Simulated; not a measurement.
# What HF and r²SCAN cost for C2H8MgSn

C2H8MgSn has 12 atoms, and is taken here as neutral and with spin multiplicity 1. A run at the r²SCAN-D4/def2-SVP level (112 basis functions) took 2.7 s, on 2 threads of an Arm Neoverse V1. Every run below took under ten seconds.

Neighbour distances include: Mg–Sn 2.73 Å, Sn–C 2.31 Å, C–C 1.53 Å, Sn–H 2.02 to 2.03 Å. Single points, computed with an electronic-structure code. Hardware for each run: 2 threads of an Arm Neoverse V1.
- r²SCAN-D4 (def2-SVP, 112 functions; no search from other starts; core potential): 2.7 s; energy −495.23263 hartree
- HF (STO-3G, 54 functions): 0.52 s; energy −6239.80267 hartree

No ratio is drawn from the two times, since the runs differ in settings.

The r²SCAN-D4/def2-SVP run was launched with `dft run input.yaml --threads 2 --pin off --max-ram 4350MiB --events-out events.jsonl --progress --plain --runs-dir runs`.

Each time is the wall time of a single run on a shared host, where other jobs can slow it. The times of the program are those of a development build of December 2026. Unless noted, its times include a search for a lower state from other starts. The results hold for the settings shown, and need not be converged.
